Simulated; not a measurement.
# What HF and r²SCAN cost for CH4GeSe

CH4GeSe has 7 atoms, and is taken here as neutral and with spin multiplicity 1. A run at the r²SCAN-D4/def2-SVP level (98 basis functions) took 1.8 s, on 2 threads of an Intel Xeon at 2.7 GHz.

Neighbour distances: Ge–Se 2.29 Å, C–Se 1.99 Å, Ge–C 1.99 Å, C–H 1.09 Å. No bond of normal length joins CH2GeSe, H and H, which come within 0.79 Å. Single points, run with an electronic-structure code. Each one ran with 2 threads of an Intel Xeon at 2.7 GHz.

| Method | Basis | Energy (hartree) | Wall time | Notes |
| --- | --- | --- | --- | --- |
| r²SCAN-D4 | def2-SVP (98 functions) | −4518.41264 | 1.8 s | no search from other starts |
| HF | STO-3G (45 functions) | −4464.97243 | 0.53 s |  |

No cost ratio is given, since the runs differ in settings.

The r²SCAN-D4/def2-SVP run was launched with `dft run input.yaml --threads 2 --pin off --max-ram 4350MiB --events-out events.jsonl --progress --plain --runs-dir runs`.

Times are wall-clock times, each measured once on a host shared with other jobs, which makes it rough. The times of the program are those of a development build of December 2026. Unless noted, its times include a search for a lower state from other starts. Results belong to these settings; their convergence is not shown here.
